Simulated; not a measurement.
# What PBE and HSE06 cost for ZnAl15O24

The system is a supercell of composition ZnAl15O24. A run at the HSE06 level (40 atoms, 1×1×1 shifted k mesh) needed 24 s, on one NVIDIA H100 GPU and 2 threads of an AMD EPYC 7R13 (Zen 3), building on an earlier run. Every run below took under a minute.

Cell: 40 atoms, edges of 5.181, 10.361 and 10.361 Å, angles of 55.3°, 8.76 Å³ per atom. Single points with forces, run with an electronic-structure code. Settings: a 1×1×1 shifted k mesh; spin-polarised; total moment held. Each run used one NVIDIA H100 GPU and 2 threads of an AMD EPYC 7R13 (Zen 3).
- LDA (plane waves to 420 eV with PAW (an earlier set)): 2.8 s; gap 0.14 eV, largest force 0.137 eV/Å, net moment 1.00 μB
- PBE (plane waves to 550 eV with PAW (an earlier set)): 2.4 s; gap 0.15 eV, largest force 0.024 eV/Å, net moment 1.00 μB
- r²SCAN (plane waves to 500 eV with PAW (an earlier set)): 3.2 s; gap 0.19 eV, largest force 0.086 eV/Å, net moment 1.00 μB
- HSE06 (plane waves to 420 eV with PAW (an earlier set); started from an earlier run; also populations, field gradients and analysis of states): 24 s; gap 0.90 eV, largest force 0.332 eV/Å, net moment 1.00 μB

No ratio to PBE is drawn for r²SCAN or HSE06, since the runs differ in settings. From LDA to HSE06 the gap goes from 0.14 to 0.90 eV. At one k point in this cell, the results of HSE06 may be off.

Each time is the wall time of a single run on a host shared with other jobs, which makes it rough. Other jobs may have used the GPU too. The program was a development build of December 2026, and later builds may differ in speed. With spin, its times can include a search for a lower state. Gaps lie between the cell's highest filled and lowest empty level on the k mesh. The 1×1×1 mesh is coarse, and a denser one would cost more. The results hold for the settings shown, and need not be converged.
